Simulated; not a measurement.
Pb3Te3: results and run times by method

Pb3Te3 has 6 atoms, and is taken here with a charge of +1 and with spin multiplicity 2. A run at the PBE0-D4/def2-TZVP level (300 basis functions) took 53 s, on 4 threads of an Intel Xeon at 2.7 GHz, building on an earlier run. Every run below took under a minute.

Neighbour distances: Pb–Pb 3.46 Å, Pb–Te 3.00 to 3.12 Å, Te–Te 2.79 Å. Single points, run with an electronic-structure code. Settings: def2-TZVP (300 functions); unrestricted; no search from other starts; core potential; started from an earlier run. Each run used 4 threads of an Intel Xeon at 2.7 GHz.

Method     Energy (hartree)  Wall time  Notes
PBE-D4     −1382.88109       18 s       also forces
r²SCAN-D4  −1383.36140       30 s
PBE0-D4    −1382.82367       53 s

No ratio to PBE-D4 is drawn for r²SCAN-D4 or PBE0-D4, since the runs differ in settings.

The PBE0-D4 run was launched with:
    dft run in.yaml --threads 4 --pin off --events-out ev --progress --plain --max-ram 6963MiB

Times are wall-clock times, each measured once on a shared host, where other jobs can slow it. The program was a development build of December 2026, and later builds may differ in speed. Results belong to these settings; their convergence is not shown here.
